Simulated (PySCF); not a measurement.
# The cost of calculations on C6H6BF2N

C6H6BF2N (SMILES Nc1cccc(B(F)F)c1) has 16 atoms, and is taken here as neutral and with spin multiplicity 1. An NMR calculation at the PBE0/pcSseg-1 level (200 basis functions) finished in 32 s in PySCF, on 1 thread of an Arm Neoverse V2. Every run below took under a minute.

Neighbour distances include: B–F 1.32 Å, C–N 1.38 Å, C–C 1.38 to 1.40 Å, B–C 1.55 Å. NMR calculations with field gradients and a triplet excitation, computed with PySCF 2.14.0 (with in-house routines). Settings: density fitting. Hardware for each run: 1 thread of an Arm Neoverse V2.

| Method | Basis | Mean C shielding (ppm) | Mean H shielding (ppm) | HOMO–LUMO gap (eV) | Wall time | Notes |
| --- | --- | --- | --- | --- | --- | --- |
| BP86 | IGLO-II (256 functions) | 55.0 | 25.95 | 2.97 | 28 s | continuum solvent, dichloromethane |
| PBE0 | pcSseg-1 (200 functions) | 54.3 | 25.66 | 4.93 | 32 s | also fields on a grid |

No ratio is drawn from the two times, since the runs differ in settings.

Times are wall-clock times, each measured once on a host shared with other jobs, which makes it rough. Results belong to these settings; their convergence is not shown here.
